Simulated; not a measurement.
# The cost of calculations on MoN2H2F2

MoN2H2F2 has 7 atoms, and is taken here with a charge of −1 and with spin multiplicity 2. A run at the PBE0-D4/def2-TZVPD level (212 basis functions) finished in 5.5 s, on 4 threads of an Intel Xeon Platinum 8259CL (Cascade Lake), building on an earlier run. Every run below took under ten seconds.

Neighbour distances: Mo–F 1.87 Å, Mo–N 1.73 Å, N–H 1.03 Å. Single points, computed with an electronic-structure code. Settings: def2-TZVPD (212 functions); unrestricted; no search from other starts; core potential; started from an earlier run. Hardware for each run: 4 threads of an Intel Xeon Platinum 8259CL (Cascade Lake).
- PBE-D4: 4.4 s; energy −378.63036 hartree
- r²SCAN-D4: 7.5 s; energy −378.79711 hartree
- PBE0-D4: 5.5 s; energy −378.56027 hartree

No ratio to PBE-D4 is drawn for r²SCAN-D4 or PBE0-D4, because of a start from an earlier run. The highest filled level lies above zero in at least one run, where the extra charge is then held only by the finite basis.

The PBE0-D4 run was launched with `dft run in.yaml --threads 4 --pin off --events-out ev --progress --plain --max-ram 3916MiB`.

Each time is the wall time of a single run on a shared host, where other jobs can slow it. The times of the program are those of a development build of December 2026. The results hold for the settings shown, and need not be converged.
